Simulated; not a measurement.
# C4H9F2NSi at 3 levels of theory: results, times and hardware

C4H9F2NSi (SMILES CN1CC(F)(F)C[SiH2]1) has 17 atoms, and is taken here as neutral and with spin multiplicity 1. A run at the CCSD(T)/def2-SVP level (161 basis functions) took 73 s, on 4 threads of an Arm Neoverse V1.

Neighbour distances include: Si–N 1.74 Å, Si–C 1.89 Å, C–F 1.36 Å, C–N 1.43 to 1.44 Å. Single points, computed with an electronic-structure code. Each run used 4 threads of an Arm Neoverse V1.

| Method | Basis | Energy (hartree) | Correlation energy (hartree) | Wall time | Notes |
| --- | --- | --- | --- | --- | --- |
| MP2 | def2-TZVPP (385 functions) | −700.67086 | −1.49584 | 14 s | 12 frozen orbitals |
| CCSD(T) | def2-SVP (161 functions) | −699.87087 | −1.28287 | 73 s | 12 frozen orbitals |

No cost ratio is given, since the runs differ in settings.

Another geometry was used too. Neighbour distances include: Si–N 1.71 Å, Si–C 1.90 Å, C–F 1.37 Å, C–N 1.44 Å. Single point, run with an electronic-structure code. Settings: def2-SVP (161 functions); no search from other starts. r²SCAN-D4 took 2.7 s on 4 threads of an Arm Neoverse V1. Result: energy −701.15645 hartree.

The CCSD(T)/def2-SVP run was launched with `dft run input.yaml --threads 4 --pin off --max-ram 7830MiB --events-out events.jsonl --progress --plain --runs-dir runs`.

Times are wall-clock times, each measured once on a host shared with other jobs, which makes it rough. The times of the program are those of a development build of December 2026. Unless noted, its times include a search for a lower state from other starts. Results belong to these settings; their convergence is not shown here.
